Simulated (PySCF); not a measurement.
# C5H7NOS: results and run times by method

C5H7NOS (SMILES N#CC1CCCS1=O) has 15 atoms, and is taken here as neutral and with spin multiplicity 1. An NMR calculation at the PBE0/pcSseg-1 level (178 basis functions) took 22 s in PySCF, on 1 thread of an Arm Neoverse V1. Every run below took under a minute.

Neighbour distances include: S–O 1.45 Å, C–S 1.86 to 1.91 Å, C–N 1.14 Å, C–C 1.43 to 1.53 Å. TDDFT calculation with polarisability, computed with PySCF 2.14.0 (with in-house routines). Settings: def2-SVPD (226 functions); density fitting. CAM-B3LYP (6 singlets) took 43 s on 1 thread of an Arm Neoverse V1. Result: lowest singlet excitation 5.34 eV, HOMO–LUMO gap 8.97 eV.

The geometry is the same as above. NMR calculation, computed with PySCF 2.14.0 (with in-house routines). Settings: pcSseg-1 (178 functions); density fitting. PBE0 took 22 s on 1 thread of an Arm Neoverse V1. Result: mean C shielding 125.6 ppm, mean H shielding 29.15 ppm, HOMO–LUMO gap 6.55 eV.

Times are wall-clock times, each measured once on a shared host, where other jobs can slow it. The results hold for the settings shown, and need not be converged.
